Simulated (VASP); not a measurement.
# What PBE and r²SCAN cost for Sn3S5

The system is a crystal of composition Sn3S5. A run at the r²SCAN level (8 atoms, 8×8×4 k mesh) took 21 min in VASP, with 1 MPI rank on an Intel Xeon.

Cell: 8 atoms, space group P4/mmm, edges of 3.845, 3.845 and 13.753 Å, angles of 90°, 25.42 Å³ per atom. Single points with forces, stress and fields on a grid, computed with VASP 6.6.1. Settings: an 8×8×4 k mesh; no spin polarisation.
- PBE (plane waves to 520 eV with PAW (S, Sn_d)): 5.2 min with 1 MPI rank on an Intel Xeon 6975P-C (Granite Rapids); no gap, pressure −0.1 GPa, largest force 0.017 eV/Å
- r²SCAN (plane waves to 550 eV with PAW (S, Sn_d)): 21 min with 1 MPI rank on an Intel Xeon; no gap, pressure −1.5 GPa, largest force 0.287 eV/Å

No cost ratio is given, since the runs differ in hardware and settings. The time of r²SCAN includes a first step with PBE, which took 6.4 min.

Each step of the r²SCAN run was launched with `mpirun -np 1 vasp_std > vasp.out`.

Each time is the wall time of a single run on a host shared with other jobs, which makes it rough. Results belong to these settings; their convergence is not shown here.
